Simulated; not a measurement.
# How long does HSE06 take for K13Na3Cl16?

The system is a periodic cell of composition K13Na3Cl16. A run at the HSE06 level (64 atoms, 1×1×1 k mesh) needed 18 s, on one NVIDIA GB200 GPU and 8 threads of an Arm Neoverse V2. Every run below took under a minute.

Cell: 64 atoms, space group P1, edges of 12.278 Å, angles of 90°, 28.92 Å³ per atom. Single point with forces, populations and analysis of states, computed with an electronic-structure code. Settings: plane waves to 420 eV with PAW; a 1×1×1 k mesh; no spin polarisation. HSE06 took 18 s on one NVIDIA GB200 GPU and 8 threads of an Arm Neoverse V2. Result: gap 6.47 eV, largest force 0.029 eV/Å.

Starting cell: 64 atoms, space group P1, edges of 12.243 Å, angles of 90°, 28.67 Å³ per atom. Relaxation of the atoms and part of the cell, computed with an electronic-structure code. Further output: populations. Settings: plane waves to 420 eV with PAW; a 1×1×1 shifted k mesh; no spin polarisation; symmetry off. PBEsol took 4.7 s on one NVIDIA GB200 GPU and 8 threads of an Arm Neoverse V2. Result: relaxed volume 28.92 Å³/atom, gap 5.43 eV.

The HSE06 run was launched with `dft run in.yaml --threads 8 --pin off --max-ram 118750MiB --runs-dir r --events-out ev --progress --plain --backend cuda --devices 0, --max-vram 170GiB`.

Each time is the wall time of a single run on a host shared with other jobs, which makes it rough. Other jobs may have used the GPU too. The times of the program are those of a development build of December 2026. Gaps are read on the k mesh, which can miss the band edges. The results hold for the settings shown, and need not be converged.
